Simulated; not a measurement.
C5H9BSi at 2 levels of theory: results, times and hardware

C5H9BSi (SMILES C#CC1CCB[SiH2]1) has 16 atoms, and is taken here as neutral and with spin multiplicity 1. A run at the r²SCAN-D4/def2-SVP level (147 basis functions) needed 1.9 s, on 4 threads of an Arm Neoverse V2. Every run below took under ten seconds.

Neighbour distances include: Si–C 1.94 Å, B–Si 1.96 Å, C–C 1.20 to 1.54 Å, B–C 1.57 Å. Single points, run with an electronic-structure code. Each run used 4 threads of an Arm Neoverse V2.

Method     Basis                     Energy (hartree)  Wall time  Notes
r²SCAN-D4  def2-SVP (147 functions)  −509.76776        1.9 s      no search from other starts
HF         STO-3G (48 functions)     −502.17290        0.18 s

No ratio is drawn from the two times, since the runs differ in settings.

The r²SCAN-D4/def2-SVP run was launched with:
    dft run input.yaml --threads 4 --pin off --max-ram 7830MiB --events-out events.jsonl --progress --plain --runs-dir runs

Each time is the wall time of a single run on a shared host, where other jobs can slow it. The times of the program are those of a development build of December 2026. Unless noted, its times include a search for a lower state from other starts. The results hold for the settings shown, and need not be converged.
